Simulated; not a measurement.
# Timings for Si2NF: HF and r²SCAN

Si2NF (SMILES N#[Si][Si]F) has 4 atoms, and is taken here as neutral and with spin multiplicity 3, which need not be its ground state. A run at the r²SCAN-D4/def2-SVP level (64 basis functions) took 4.2 s, on 1 thread of an Arm Neoverse V2. Every run below took under ten seconds.

Neighbour distances: Si–Si 2.21 Å, Si–F 1.66 Å, Si–N 1.57 Å. Single points, computed with an electronic-structure code. Settings: unrestricted. Each one ran with 1 thread of an Arm Neoverse V2.
- r²SCAN-D4 (def2-SVP, 64 functions; no search from other starts): 4.2 s; energy −733.01224 hartree
- HF (STO-3G, 28 functions): 1.3 s; energy −722.81049 hartree

No ratio is drawn from the two times, since the runs differ in settings. ⟨S²⟩ of the unrestricted determinant reaches 3.10, against 2.00 for a pure spin state.

The r²SCAN-D4/def2-SVP run was launched with `dft run input.yaml --threads 1 --pin off --max-ram 2610MiB --events-out events.jsonl --progress --plain --runs-dir runs`.

Each time is the wall time of a single run on a shared host, where other jobs can slow it. The program was a development build of December 2026, and later builds may differ in speed. Unless noted, its times include a search for a lower state from other starts. The results hold for the settings shown, and need not be converged.
